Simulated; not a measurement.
# Timings for C3H9BrGe: r²SCAN, CCSD(T) and more

C3H9BrGe (SMILES C[C](C)([GeH3])Br) has 14 atoms, and is taken here as neutral and with spin multiplicity 1. A run at the CCSD(T)/def2-SVP level (151 basis functions) finished in 2.3 min, on 2 threads of an Arm Neoverse N1. Every run below took under five minutes.

Neighbour distances include: C–Br 2.01 Å, Ge–C 2.00 Å, C–C 1.52 Å, Ge–H 1.55 to 1.56 Å. Single points, run with an electronic-structure code. Hardware for each run: 2 threads of an Arm Neoverse N1.
- MP2 (def2-TZVPP, 315 functions; 21 frozen orbitals): 31 s; energy −4767.73855 hartree, correlation energy −1.07807 hartree
- CCSD(T) (def2-SVP, 151 functions; 21 frozen orbitals): 2.3 min; energy −4766.93809 hartree, correlation energy −0.98464 hartree

No ratio is drawn from the two times, since the runs differ in settings.

Another geometry was used too. Neighbour distances include: C–Br 1.99 Å, Ge–C 1.99 Å, C–C 1.51 Å, Ge–H 1.49 to 1.50 Å. Single point, computed with an electronic-structure code. Settings: def2-SVP (151 functions); no search from other starts. r²SCAN-D4 took 7.8 s on 2 threads of an Arm Neoverse N1. Result: energy −4770.14129 hartree, HOMO–LUMO gap 5.60 eV.

The CCSD(T)/def2-SVP run was launched with `dft run input.yaml --threads 2 --pin off --max-ram 5220MiB --events-out events.jsonl --progress --plain --runs-dir runs`.

Times are wall-clock times, each measured once on a host shared with other jobs, which makes it rough. The times of the program are those of a development build of December 2026. Unless noted, its times include a search for a lower state from other starts. The results hold for the settings shown, and need not be converged.
